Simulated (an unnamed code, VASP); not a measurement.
# Sr2ZnHO6: results and run times by method

The system is a crystal of composition Sr2ZnHO6. A run at the r²SCAN level (10 atoms, 8×8×8 k mesh) finished in 19 min in VASP, with 1 MPI rank on an Intel Xeon (Emerald Rapids).

Starting cell: 10 atoms, space group Fm-3m, edges of 5.576 Å, angles of 60°, 12.26 Å³ per atom. Relaxation of cell and atoms, run with the unnamed code. Further output: DOS, Bader charges, populations and fields on a grid. Settings: plane waves to 420 eV with PAW; an 8×8×8 k mesh; no spin polarisation; started from an earlier run. LDA result: relaxed volume 10.18 Å³/atom, no gap.

Another cell: 10 atoms, space group Fm-3m, edges of 5.444 Å, angles of 60°, 11.41 Å³ per atom. Single point with forces, stress and fields on a grid, run with VASP 6.6.1. Settings: plane waves to 660 eV with PAW (H, O, Sr_sv, Zn); an 8×8×8 k mesh; no spin polarisation. r²SCAN took 19 min with 1 MPI rank on an Intel Xeon (Emerald Rapids). Result: no gap, pressure 14.1 GPa, largest force 4.595 eV/Å.

The forces show that the atoms are well away from equilibrium. The time of r²SCAN includes a first step with PBE, which took 5.2 min.

Each step of the r²SCAN run was launched with `mpirun -np 1 vasp_std > vasp.out`.

Times are wall-clock times, each measured once on a shared host, where other jobs can slow it. The unnamed code was a development build of December 2026. Results belong to these settings; their convergence is not shown here.
